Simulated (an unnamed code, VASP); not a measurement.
# MnRu2Si: results and run times by method

The system is a crystal of composition MnRu2Si. A relaxation of cell and atoms at the r²SCAN level (4 atoms, 14×14×14 k mesh) took 70 s in the unnamed code, on 1 thread of an AMD EPYC 9R45 (Zen 5).

Starting cell: 4 atoms, space group Fm-3m, edges of 4.178 Å, angles of 60°, 12.89 Å³ per atom. Relaxation of cell and atoms, computed with the unnamed code. Further output: populations. Settings: plane waves to 500 eV with PAW; a 14×14×14 k mesh; spin-polarised. r²SCAN took 70 s on 1 thread of an AMD EPYC 9R45 (Zen 5). Result: relaxed volume 12.70 Å³/atom, no gap, net moment 3.04 μB.

The cell is the same as at the start above. Single point with populations, run with VASP 6.6.1. Settings: plane waves to 500 eV with PAW (Mn_pv, Ru_pv, Si); a 6×6×6 k mesh; spin-polarised; PBE. Result: no gap, pressure 0.0 GPa, net moment 3.03 μB.

A busy host probably lengthened the run of PBE.

The r²SCAN run was launched with `dft run input.yaml --threads 1 --pin off --max-ram 2560MiB --backend cpu --events-out ev --progress --plain --runs-dir out`.

Times are wall-clock times, each measured once on a host shared with other jobs, which makes it rough. The times of the unnamed code are those of a development build of December 2026. With spin, its times can include a search for a lower state. Some runs may not have reached the lowest state. Results belong to these settings; their convergence is not shown here.
